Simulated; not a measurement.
# What PBE and CCSD(T) cost for ZnO2

ZnO2 has 3 atoms, and is taken here with a charge of −1 and with spin multiplicity 2. A run at the CCSD(T)/def2-TZVPPD level (147 basis functions) needed 17 s, on 4 threads of an Arm Neoverse V2, building on an earlier run. Every run below took under a minute.

Neighbour distances: Zn–O 2.29 to 2.32 Å, O–O 1.32 Å. Single points, computed with an electronic-structure code. Settings: unrestricted; no search from other starts; started from an earlier run. Each one ran with 4 threads of an Arm Neoverse V2.

| Method | Basis | Energy (hartree) | Correlation energy (hartree) | Wall time | Notes |
| --- | --- | --- | --- | --- | --- |
| LDA | def2-TZVPD (131 functions) | −1925.88903 | – | 0.65 s |  |
| PBE-D4 | def2-TZVPD (131 functions) | −1929.43103 | – | 1.2 s | also forces |
| r²SCAN-D4 | def2-TZVPD (131 functions) | −1929.74868 | – | 3.0 s |  |
| PBE0-D4 | def2-TZVPD (131 functions) | −1929.42645 | – | 6.0 s |  |
| r²SCAN0-D4 | def2-TZVPD (131 functions) | −1929.67667 | – | 6.5 s |  |
| CCSD(T) | def2-TZVPPD (147 functions) | −1928.45328 | −0.96214 | 17 s | 11 frozen orbitals |

No ratio to PBE-D4/def2-TZVPD is drawn for the higher levels, since the runs differ in settings. The highest filled level lies above zero in at least one run, where the extra charge is then held only by the finite basis.

The CCSD(T)/def2-TZVPPD run was launched with `dft run in.yaml --threads 4 --pin off --events-out ev --progress --plain --max-ram 3916MiB`.

Each time is the wall time of a single run on a host shared with other jobs, which makes it rough. The program was a development build of December 2026, and later builds may differ in speed. Results belong to these settings; their convergence is not shown here.
